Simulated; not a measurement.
# TiHCl3 at 3 levels of theory: results, times and hardware

TiHCl3 has 5 atoms, and is taken here with a charge of +1 and with spin multiplicity 2. A run at the PBE0-D4/def2-TZVP level (162 basis functions) took 4.2 s, on 4 threads of an Arm Neoverse V2, building on an earlier run. Every run below took under ten seconds.

Neighbour distances: Ti–Cl 2.15 Å, Ti–H 1.65 Å. Single points, computed with an electronic-structure code. Settings: def2-TZVP (162 functions); unrestricted; no search from other starts; started from an earlier run. Hardware for each run: 4 threads of an Arm Neoverse V2.

| Method | Energy (hartree) | Wall time |
| --- | --- | --- |
| PBE-D4 | −2229.71529 | 3.0 s |
| r²SCAN-D4 | −2230.36952 | 8.0 s |
| PBE0-D4 | −2229.81346 | 4.2 s |

No ratio to PBE-D4 is drawn for r²SCAN-D4 or PBE0-D4, because of a start from an earlier run.

The PBE0-D4 run was launched with `dft run in.yaml --threads 4 --pin off --events-out ev --progress --plain --max-ram 3916MiB`.

Each time is the wall time of a single run on a host shared with other jobs, which makes it rough. The program was a development build of December 2026, and later builds may differ in speed. Results belong to these settings; their convergence is not shown here.
